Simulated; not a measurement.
# Li3Au at 2 levels of theory: results, times and hardware

The system is a crystal of composition Li3Au. A relaxation of cell and atoms at the r²SCAN level (4 atoms, 4×4×4 k mesh) needed 25 s, on 1 thread of a virtual AMD Turin (Zen 5). Every run below took under a minute.

Starting cell: 4 atoms, space group Pm-3m, edges of 4.126 Å, angles of 90°, 17.55 Å³ per atom. Relaxations of cell and atoms, computed with an electronic-structure code. Settings: a 4×4×4 k mesh; no spin polarisation.
- PBE (plane waves to 420 eV with PAW): 21 s on 1 thread of an Intel Xeon Platinum 8259CL (Cascade Lake); relaxed volume 31.36 Å³/atom, no gap
- r²SCAN (plane waves to 500 eV with PAW): 25 s on 1 thread of a virtual AMD Turin (Zen 5); relaxed volume 30.94 Å³/atom, no gap

No cost ratio is given, since the runs differ in hardware and settings.

The r²SCAN run was launched with `dft run input.yaml --threads 1 --pin off --max-ram 3072MiB --backend cpu --events-out ev --progress --plain --runs-dir out`.

Times are wall-clock times, each measured once on a host shared with other jobs, which makes it rough. The program was a development build of December 2026, and later builds may differ in speed. Results belong to these settings; their convergence is not shown here.
